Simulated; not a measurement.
CH2InNO at 11 levels of theory: results, times and hardware

CH2InNO has 6 atoms, and is taken here as neutral and with spin multiplicity 1. A run at the CCSD(T)/def2-TZVPP level (171 basis functions) needed 75 s, on 2 threads of an Arm Neoverse V1. Every run below took under five minutes.

Neighbour distances include: In–O 2.18 Å, In–N 2.06 Å, In–C 2.39 Å, C–O 1.31 Å. Single points, computed with an electronic-structure code. Settings: core potential. Each run used 2 threads of an Arm Neoverse V1.

Method     Basis                       Energy (hartree)  Correlation energy (hartree)  HOMO–LUMO gap (eV)  Dipole (D)  Wall time  Notes
BLYP-D4    def2-TZVPP (171 functions)  −359.39508        –                             2.79                –           2.7 s
revPBE-D4  def2-TZVPP (171 functions)  −359.47972        –                             2.89                –           2.3 s
B97M-V     def2-TZVPP (171 functions)  −359.43249        –                             3.19                –           11 s
r²SCAN-D4  def2-TZVPP (171 functions)  −359.44521        –                             3.35                3.27        5.5 s      also forces
HSE06-D4   def2-TZVPP (171 functions)  −359.26243        –                             4.14                –           3.4 s
LC-ωPBE    def2-TZVPP (171 functions)  −359.37010        –                             9.40                –           2.9 s
PBE0-D4    def2-TZVPP (171 functions)  −359.27156        –                             4.89                –           3.1 s
B2PLYP     def2-TZVPP (171 functions)  −359.12450        –                             –                   –           6.5 s      7 frozen orbitals
MP2        def2-QZVPP (313 functions)  −358.69869        −1.10807                      –                   –           15 s       7 frozen orbitals
RPA@PBE    def2-TZVPP (171 functions)  −358.82553        −1.31044                      –                   –           7.5 s      7 frozen orbitals
CCSD(T)    def2-TZVPP (171 functions)  −358.49302        −0.91198                      –                   –           75 s       7 frozen orbitals

On like hardware and at like settings, B2PLYP/def2-TZVPP took about 2.4 times as long as BLYP-D4/def2-TZVPP, RPA@PBE/def2-TZVPP about 2.8 times and CCSD(T)/def2-TZVPP about 28 times. No ratio to BLYP-D4/def2-TZVPP is drawn for r²SCAN-D4/def2-TZVPP or MP2/def2-QZVPP, since the runs differ in settings.

The CCSD(T)/def2-TZVPP run was launched with:
    dft run in.yaml --threads 2 --pin off --events-out ev --progress --plain --max-ram 4352MiB

Each time is the wall time of a single run on a shared host, where other jobs can slow it. The program was a development build of December 2026, and later builds may differ in speed. Unless noted, its times include a search for a lower state from other starts. Results belong to these settings; their convergence is not shown here.
